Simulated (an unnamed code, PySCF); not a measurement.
# Timings for C6H6ClNSi: r²SCAN, CCSD(T) and more

C6H6ClNSi (SMILES C#Cc1cccn1[SiH2]Cl) has 15 atoms, and is taken here as neutral and with spin multiplicity 1. A run at the CCSD(T)/def2-SVP level (164 basis functions) needed 43 s in the unnamed code, on 4 threads of an Arm Neoverse V2.

Neighbour distances include: Si–Cl 2.06 Å, Si–N 1.77 Å, C–N 1.38 to 1.39 Å, C–C 1.21 to 1.42 Å. Single points, computed with the unnamed code. Each one ran with 4 threads of an Arm Neoverse V2.

| Method | Basis | Energy (hartree) | Correlation energy (hartree) | Wall time | Notes |
| --- | --- | --- | --- | --- | --- |
| MP2 | def2-TZVPP (385 functions) | −1035.15238 | −1.44181 | 13 s | 17 frozen orbitals |
| CCSD(T) | def2-SVP (164 functions) | −1034.39792 | −1.26526 | 43 s | 17 frozen orbitals |

No cost ratio is given, since the runs differ in settings.

Another geometry was used too. Neighbour distances include: Si–Cl 2.00 Å, Si–N 1.75 Å, C–N 1.37 to 1.38 Å, C–C 1.20 to 1.41 Å. NMR calculation with field gradients, computed with PySCF 2.14.0 (with in-house routines). Settings: pcSseg-1 (197 functions); density fitting; PBE0. Result: mean C shielding 75.2 ppm, mean H shielding 25.77 ppm, HOMO–LUMO gap 5.73 eV.

Neighbour distances include: Si–Cl 2.00 Å, Si–N 1.75 Å, C–N 1.37 to 1.38 Å, C–C 1.20 to 1.41 Å. Single point, run with the unnamed code. Settings: def2-SVP (164 functions); no search from other starts. r²SCAN-D4 took 2.1 s on 4 threads of an Arm Neoverse V2. Result: energy −1036.02040 hartree.

The CCSD(T)/def2-SVP run was launched with `dft run input.yaml --threads 4 --pin off --max-ram 7830MiB --events-out events.jsonl --progress --plain --runs-dir runs`.

Each time is the wall time of a single run on a host shared with other jobs, which makes it rough. The unnamed code was a development build of December 2026, and later builds may differ in speed. Unless noted, its times include a search for a lower state from other starts. Results belong to these settings; their convergence is not shown here.
